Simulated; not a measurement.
# The cost of calculations on K2LiI

K2LiI has 4 atoms, and is taken here as neutral and with spin multiplicity 1. A run at the CCSD(T)/def2-TZVP level (130 basis functions) finished in 48 s, on 1 thread of an Intel Xeon at 2.7 GHz.

Neighbour distances: K–I 3.29 Å, Li–I 2.53 Å, K–K 3.48 Å. Single points, computed with an electronic-structure code. Settings: core potential. Hardware for each run: 1 thread of an Intel Xeon at 2.7 GHz.

| Method | Basis | Energy (hartree) | Correlation energy (hartree) | Wall time | Notes |
| --- | --- | --- | --- | --- | --- |
| BLYP-D3(BJ)-ATM | def2-TZVP (130 functions) | −1505.09050 | – | 4.2 s |  |
| PBE-D3(BJ) | def2-TZVP (130 functions) | −1504.67509 | – | 5.4 s |  |
| HF | def2-TZVP (130 functions) | −1502.49125 | – | 4.5 s |  |
| B3LYP-D3(BJ)-ATM | def2-TZVP (130 functions) | −1505.28483 | – | 11 s |  |
| r²SCAN50 | def2-TZVP (130 functions) | −1505.13220 | – | 13 s |  |
| ωB97M-V | def2-TZVP (130 functions) | −1505.06063 | – | 19 s |  |
| B2PLYP | def2-TZVP (130 functions) | −1504.67134 | – | 9.0 s | 14 frozen orbitals |
| MP2 | def2-SVP (83 functions) | −1502.56782 | −0.24086 | 2.4 s | 14 frozen orbitals |
| CCSD(T) | def2-TZVP (130 functions) | −1503.38612 | −0.89484 | 48 s | 14 frozen orbitals |

With matching settings and hardware, ωB97M-V/def2-TZVP took about 3.5 times as long as PBE-D3(BJ)/def2-TZVP, and B2PLYP/def2-TZVP about 1.7 times. No ratio to PBE-D3(BJ)/def2-TZVP is drawn for the other higher levels, because of different settings or searches for a lower state.

The CCSD(T)/def2-TZVP run was launched with `dft run in.yaml --threads 1 --pin off --max-ram 2610MiB --events-out events.jsonl --progress --plain --runs-dir runs`.

Each time is the wall time of a single run on a host shared with other jobs, which makes it rough. The program was a development build of December 2026, and later builds may differ in speed. Unless noted, its times include a search for a lower state from other starts. Results belong to these settings; their convergence is not shown here.
